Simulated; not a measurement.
# The cost of calculations on Sn2GeO3

The system is a crystal of composition Sn2GeO3. A run at the r²SCAN level (12 atoms, 8×8×2 k mesh) took 81 s, on 4 threads of an AMD EPYC 9R45 (Zen 5). Every run below took under five minutes.

Cell: 12 atoms, space group Pm, edges of 4.140, 3.526 and 14.876 Å, angles of 90°, 18.10 Å³ per atom. Single points, run with an electronic-structure code. Settings: an 8×8×2 k mesh; no spin polarisation. Each one ran with 4 threads of an AMD EPYC 9R45 (Zen 5).

| Method | Basis | Gap (eV) | Pressure (GPa) | Largest force (eV/Å) | Wall time | Notes |
| --- | --- | --- | --- | --- | --- | --- |
| PBE | PAW, 420 eV | 0.90 | – | – | 11 s | started from an earlier run; also analysis of states |
| r²SCAN | PAW, 500 eV | 1.16 | −3.9 | 0.532 | 81 s | also forces, stress, bands on a path, DOS and populations |

No cost ratio is given, since the runs differ in settings. The forces show that the atoms are well away from equilibrium.

The r²SCAN run was launched with `dft run input.yaml --threads 4 --pin off --max-ram 8192MiB --backend cpu --events-out ev --progress --plain --runs-dir out`.

Each time is the wall time of a single run on a host shared with other jobs, which makes it rough. The program was a development build of December 2026, and later builds may differ in speed. Gaps are read on the k mesh, which can miss the band edges. The results hold for the settings shown, and need not be converged.
